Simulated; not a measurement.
# What PBE and RPA@PBE cost for Si20H26

Si20H26 has 46 atoms, and is taken here as neutral and with spin multiplicity 3, which need not be its ground state. A run at the RPA@PBE/def2-SVP level (490 basis functions) finished in 11 s, on one NVIDIA H100 GPU and 2 threads of an AMD EPYC 7R13 (Zen 3), building on an earlier run. Every run below took under a minute.

Neighbour distances: Si–Si 2.33 to 2.37 Å, Si–H 1.51 Å. Single points, computed with an electronic-structure code. Settings: unrestricted; no search from other starts. Hardware for each run: one NVIDIA H100 GPU and 2 threads of an AMD EPYC 7R13 (Zen 3).

| Method | Basis | Energy (hartree) | Correlation energy (hartree) | Wall time | Notes |
| --- | --- | --- | --- | --- | --- |
| PBE-D4 | def2-SVP (490 functions) | −5800.94285 | – | 7.0 s | density fitting; started from an earlier run |
| r²SCAN-D4 | def2-SVP (490 functions) | −5803.37984 | – | 9.0 s | density fitting; started from an earlier run |
| HF | STO-3G (206 functions) | −5727.60325 | – | 2.9 s |  |
| CAM-B3LYP-D4 | def2-SVP (490 functions) | −5803.91453 | – | 9.0 s | density fitting; started from an earlier run |
| PBE0-D4 | def2-SVP (490 functions) | −5801.53300 | – | 9.0 s | density fitting; started from an earlier run |
| B2PLYP | def2-SVP (490 functions) | −5801.17995 | – | 10 s | 100 frozen orbitals; density fitting; started from an earlier run |
| MP2 | def2-SVP (490 functions) | −5793.95214 | −1.92104 | 8.5 s | 100 frozen orbitals; started from an earlier run |
| RPA@PBE | def2-SVP (490 functions) | −5795.42468 | −3.63214 | 11 s | 100 frozen orbitals; started from an earlier run |

No ratio to PBE-D4/def2-SVP is drawn for the higher levels, because of different settings or a start from an earlier run.

The RPA@PBE/def2-SVP run was launched with `dft run in.yaml --threads 2 --pin off --events-out ev --progress --plain --max-ram 32768MiB --backend cuda --devices 0, --max-vram 18GiB`.

Times are wall-clock times, each measured once on a host shared with other jobs, which makes it rough. Other jobs may have used the GPU too. The program was a development build of December 2026, and later builds may differ in speed. Results belong to these settings; their convergence is not shown here.
